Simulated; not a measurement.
The cost of calculations on Yb8Si15

The system is a supercell of composition Yb8Si15. A relaxation of the atoms at the r²SCAN level (23 atoms, 3×3×3 k mesh) needed 43 s, on 8 threads of an Intel Xeon 6975P-C (Granite Rapids). Every run below took under five minutes.

Starting cell: 23 atoms, edges of 7.910, 8.010 and 8.010 Å, angles of 120°, 90° and 90°, 19.11 Å³ per atom. Relaxation of the atoms, run with an electronic-structure code. Further output: fields on a grid. Settings: plane waves to 500 eV with PAW; a 3×3×3 k mesh; no spin polarisation. r²SCAN took 43 s on 8 threads of an Intel Xeon 6975P-C (Granite Rapids). Result: no gap.

Another structure of this composition, at the start: 23 atoms, edges of 7.771 Å, angles of 93.7°, 20.27 Å³ per atom. Relaxation of the atoms, run with an electronic-structure code. Further output: fields on a grid. Settings: plane waves to 420 eV with PAW; a 3×3×3 k mesh; no spin polarisation. PBE took 2.5 min on 8 threads of an Arm Neoverse V2. Result: no gap.

The r²SCAN run was launched with:
    dft run input.yaml --threads 8 --pin off --max-ram 14336MiB --backend cpu --events-out ev --progress --plain --runs-dir out

Each time is the wall time of a single run on a shared host, where other jobs can slow it. The program was a development build of December 2026, and later builds may differ in speed. The results hold for the settings shown, and need not be converged.
